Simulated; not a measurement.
# How long does RPA@PBE take for NbS?

NbS has 2 atoms, and is taken here as neutral and with spin multiplicity 4, which need not be its ground state. A run at the RPA@PBE/def2-TZVPP level (98 basis functions) needed 18 s, on one NVIDIA H100 GPU and 2 threads of an AMD EPYC 7R13 (Zen 3).

Neighbour distances: Nb–S 2.38 Å. Single points, run with an electronic-structure code. Settings: def2-TZVPP (98 functions); unrestricted; core potential.

| Method | Energy (hartree) | Correlation energy (hartree) | Wall time | Hardware | Notes |
| --- | --- | --- | --- | --- | --- |
| LDA | −453.62341 | – | 14 s | 1 × NVIDIA H100 + 2 threads, AMD EPYC 7R13 (Zen 3) |  |
| PBE | −454.97444 | – | 14 s | 1 × NVIDIA H100 + 2 threads, AMD EPYC 7R13 (Zen 3) |  |
| r²SCAN | −455.12592 | – | 14 s | 1 × NVIDIA H100 + 2 threads, AMD EPYC 7R13 (Zen 3) |  |
| HF | −453.91407 | – | 28 s | 1 thread, AMD EPYC 7R13 (Zen 3) |  |
| B3LYP | −455.15245 | – | 4.0 s | 1 × NVIDIA H100 + 2 threads, AMD EPYC 7R13 (Zen 3) |  |
| PBE0 | −454.96627 | – | 4.4 s | 1 × NVIDIA H100 + 2 threads, AMD EPYC 7R13 (Zen 3) |  |
| ωB97M-V | −454.99193 | – | 9.5 s | 1 × NVIDIA H100 + 2 threads, AMD EPYC 7R13 (Zen 3) |  |
| B2PLYP | −454.82315 | – | 14 s | 1 × NVIDIA H100 + 2 threads, AMD EPYC 7R13 (Zen 3) | 9 frozen orbitals |
| RPA@PBE | −454.35919 | −0.50195 | 18 s | 1 × NVIDIA H100 + 2 threads, AMD EPYC 7R13 (Zen 3) | 9 frozen orbitals |

No ratio to PBE is drawn for the higher levels, because of searches for a lower state. ⟨S²⟩ of the unrestricted determinant reaches 4.63, against 3.75 for a pure spin state.

The RPA@PBE run was launched with `dft run in.yaml --threads 2 --pin off --events-out ev --progress --plain --max-ram 15360MiB --backend cuda --devices 0, --max-vram 18GiB`.

Times are wall-clock times, each measured once on a shared host, where other jobs can slow it. Other jobs may have used the GPU too. The program was a development build of December 2026, and later builds may differ in speed. Unless noted, its times include a search for a lower state from other starts. Results belong to these settings; their convergence is not shown here.
